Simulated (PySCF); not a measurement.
# What ωB97X-D and PBE0 cost for C6H12F2O

C6H12F2O (SMILES COC(C)(C)CC(F)F) has 21 atoms, and is taken here as neutral and with spin multiplicity 1. An NMR calculation at the PBE0/pcSseg-1 level (213 basis functions) finished in 39 s in PySCF, on 1 thread of an Arm Neoverse V1.

Neighbour distances: C–F 1.36 Å, C–O 1.40 to 1.42 Å, C–C 1.51 to 1.53 Å, C–H 1.10 to 1.11 Å. NMR calculations, computed with PySCF 2.14.0 (with in-house routines). Settings: pcSseg-1 (213 functions); density fitting. Each run used 1 thread of an Arm Neoverse V1.

| Method | Mean C shielding (ppm) | Mean H shielding (ppm) | HOMO–LUMO gap (eV) | Wall time | Notes |
| --- | --- | --- | --- | --- | --- |
| PBE0 | 128.0 | 29.00 | 8.94 | 39 s | continuum solvent, tetrahydrofuran |
| ωB97X-D | 127.9 | 29.20 | 12.54 | 66 s |  |

No ratio is drawn from the two times, since the runs differ in settings.

Times are wall-clock times, each measured once on a shared host, where other jobs can slow it. Results belong to these settings; their convergence is not shown here.
